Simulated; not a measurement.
# How long does r²SCAN take for RuFe?

The system is a crystal of composition RuFe. A relaxation of cell and atoms at the r²SCAN level (2 atoms, 6×6×6 k mesh) finished in 33 s, on 1 thread of a virtual AMD Turin (Zen 5). Every run below took under a minute.

Starting cell: 2 atoms, space group Fm-3m, edges of 3.275 Å, angles of 60°, 12.42 Å³ per atom. Relaxations of cell and atoms, computed with an electronic-structure code. Further output: populations. Settings: a 6×6×6 k mesh; spin-polarised.
- PBE (plane waves to 420 eV with PAW): 11 s on 1 thread of an Intel Xeon Platinum 8488C (Sapphire Rapids); relaxed volume 14.82 Å³/atom, no gap, net moment 3.53 μB
- r²SCAN (plane waves to 500 eV with PAW): 33 s on 1 thread of a virtual AMD Turin (Zen 5); relaxed volume 14.76 Å³/atom, no gap, net moment 4.04 μB

No ratio is drawn from the two times, since the runs differ in hardware and settings.

The r²SCAN run was launched with `dft run input.yaml --threads 1 --pin off --max-ram 3072MiB --backend cpu --events-out ev --progress --plain --runs-dir out`.

Times are wall-clock times, each measured once on a shared host, where other jobs can slow it. The program was a development build of December 2026, and later builds may differ in speed. Some runs may not have reached the lowest state. The results hold for the settings shown, and need not be converged.
